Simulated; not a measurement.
# C4H5BrGeS at 3 levels of theory: results, times and hardware

C4H5BrGeS (SMILES [GeH3][c]1cscc1Br) has 12 atoms, and is taken here as neutral and with spin multiplicity 1. A run at the CCSD(T)/def2-SVP level (163 basis functions) finished in 74 s, on 2 threads of an Intel Xeon Platinum 8488C (Sapphire Rapids).

Neighbour distances include: C–Br 1.90 Å, Ge–C 1.96 Å, C–S 1.73 Å, C–C 1.37 to 1.44 Å. Single points, computed with an electronic-structure code. Each run used 2 threads of an Intel Xeon Platinum 8488C (Sapphire Rapids).
- MP2 (def2-TZVPP, 332 functions; 27 frozen orbitals): 23 s; energy −5201.08161 hartree, correlation energy −1.34944 hartree
- CCSD(T) (def2-SVP, 163 functions; 27 frozen orbitals): 74 s; energy −5200.04143 hartree, correlation energy −1.19984 hartree

No ratio is drawn from the two times, since the runs differ in settings.

Another geometry was used too. Neighbour distances include: C–Br 1.89 Å, Ge–C 1.94 Å, C–S 1.72 Å, C–C 1.35 to 1.42 Å. Single point, run with an electronic-structure code. Settings: def2-SVP (163 functions); no search from other starts. r²SCAN-D4 took 3.0 s on 2 threads of an Intel Xeon Platinum 8488C (Sapphire Rapids). Result: energy −5203.82473 hartree, HOMO–LUMO gap 4.62 eV.

The CCSD(T)/def2-SVP run was launched with `dft run input.yaml --threads 2 --pin off --max-ram 5220MiB --events-out events.jsonl --progress --plain --runs-dir runs`.

Each time is the wall time of a single run on a host shared with other jobs, which makes it rough. The program was a development build of December 2026, and later builds may differ in speed. Unless noted, its times include a search for a lower state from other starts. Results belong to these settings; their convergence is not shown here.
